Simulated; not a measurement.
# The cost of calculations on CH7AlGeSi

CH7AlGeSi has 11 atoms, and is taken here as neutral and with spin multiplicity 1. A run at the CCSD(T)/def2-TZVPP level (261 basis functions) took 56 s, on 4 threads of an Intel Xeon 6975P-C (Granite Rapids).

Neighbour distances include: Al–Ge 2.36 Å, Ge–C 2.02 Å, Al–Si 2.58 Å, Si–C 1.81 Å. Single points, computed with an electronic-structure code. Hardware for each run: 4 threads of an Intel Xeon 6975P-C (Granite Rapids).

| Method | Basis | Energy (hartree) | Correlation energy (hartree) | HOMO–LUMO gap (eV) | Dipole (D) | Wall time | Notes |
| --- | --- | --- | --- | --- | --- | --- | --- |
| PBE-D4 | def2-TZVPP (261 functions) | −2650.57040 | – | 3.63 | 0.93 | 2.8 s | also forces |
| r²SCAN-D4 | def2-TZVPP (261 functions) | −2651.14356 | – | 4.08 | 1.02 | 5.0 s | also forces |
| PBE0-D4 | def2-TZVPP (261 functions) | −2650.68613 | – | 5.35 | – | 3.5 s |  |
| ωB97M-V | def2-TZVPP (261 functions) | −2651.03644 | – | 9.00 | 1.02 | 12 s | also forces |
| ωB97X-V | def2-TZVPP (261 functions) | −2650.93939 | – | 9.42 | – | 8.0 s |  |
| B2PLYP | def2-TZVPP (261 functions) | −2650.57326 | – | – | – | 6.5 s | 20 frozen orbitals |
| MP2 | def2-QZVPP (496 functions) | −2649.12875 | −0.93354 | – | – | 23 s | 20 frozen orbitals |
| CCSD(T) | def2-TZVPP (261 functions) | −2648.85316 | −0.71751 | – | – | 56 s | 20 frozen orbitals |

On like hardware and at like settings, r²SCAN-D4/def2-TZVPP took about 1.8 times as long as PBE-D4/def2-TZVPP, and ωB97M-V/def2-TZVPP about 4.2 times. No ratio to PBE-D4/def2-TZVPP is drawn for the other higher levels, since the runs differ in settings.

The CCSD(T)/def2-TZVPP run was launched with `dft run in.yaml --threads 4 --pin off --events-out ev --progress --plain --max-ram 10444MiB`.

Each time is the wall time of a single run on a shared host, where other jobs can slow it. The program was a development build of December 2026, and later builds may differ in speed. Unless noted, its times include a search for a lower state from other starts. The results hold for the settings shown, and need not be converged.
